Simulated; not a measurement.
GaH3SeO at 9 levels of theory: results, times and hardware

GaH3SeO (SMILES [OH][GaH][SeH]) has 6 atoms, and is taken here as neutral and with spin multiplicity 3, which need not be its ground state. A run at the CCSD(T)/def2-SVP level (93 basis functions) needed 3.7 min, on 1 thread of an Arm Neoverse V2.

Neighbour distances include: Ga–Se 2.33 Å, Ga–O 1.78 Å, Se–H 1.47 Å, Ga–H 1.55 Å. Single points, run with an electronic-structure code. Settings: def2-SVP (93 functions); unrestricted. Hardware for each run: 1 thread of an Arm Neoverse V2.

Method     Energy (hartree)  Correlation energy (hartree)  Wall time  Notes
BLYP       −4402.80237       –                             39 s
revPBE     −4402.35483       –                             34 s
r²SCAN     −4402.66730       –                             50 s
HF         −4398.97904       –                             50 s
B3LYP      −4402.79300       –                             50 s
CAM-B3LYP  −4402.91576       –                             49 s
PBE0       −4402.09022       –                             48 s
MP2        −4399.60189       −0.62284                      63 s       19 frozen orbitals
CCSD(T)    −4399.63080       −0.65176                      3.7 min    19 frozen orbitals

No ratio to BLYP is drawn for the higher levels, because of different settings or searches for a lower state. MP2 gives 96 % of the correlation energy of CCSD(T).

The CCSD(T) run was launched with:
    dft run input.yaml --threads 1 --pin off --max-ram 2610MiB --events-out events.jsonl --progress --plain --runs-dir runs

Times are wall-clock times, each measured once on a host shared with other jobs, which makes it rough. The times of the program are those of a development build of December 2026. Unless noted, its times include a search for a lower state from other starts. Results belong to these settings; their convergence is not shown here.
